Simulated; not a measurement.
# The cost of calculations on CHNO

CHNO has 4 atoms, and is taken here with a charge of +2 and with spin multiplicity 1. A geometry optimisation at the B3LYP/def2-TZVPP level (107 basis functions) took 13 s, on 4 threads of an AMD EPYC 7R43 (Zen 3). Every run below took under five minutes.

Neighbour distances at the start: C–O 1.13 Å, C–N 1.32 Å, N–H 1.09 Å. Geometry optimisation, computed with an electronic-structure code. Settings: cc-pVTZ. CCSD(T) (3 frozen orbitals) took 2.0 min on 4 threads of an AMD EPYC 7R43 (Zen 3). Result: energy −167.20790 hartree, correlation energy −0.56393 hartree.

Neighbour distances at the start: C–O 1.16 Å, C–N 1.21 Å, N–H 1.04 Å. Geometry optimisation, computed with an electronic-structure code. Settings: def2-TZVPP (107 functions). B3LYP took 13 s on 4 threads of an AMD EPYC 7R43 (Zen 3). Result: energy −167.51192 hartree.

The B3LYP/def2-TZVPP run was launched with `dft run input.yaml --threads 4 --pin off --max-ram 12288MiB --backend cpu --events-out ev --progress --plain --runs-dir out`.

Times are wall-clock times, each measured once on a host shared with other jobs, which makes it rough. The times of the program are those of a development build of December 2026. Unless noted, its times include a search for a lower state from other starts. The results hold for the settings shown, and need not be converged.
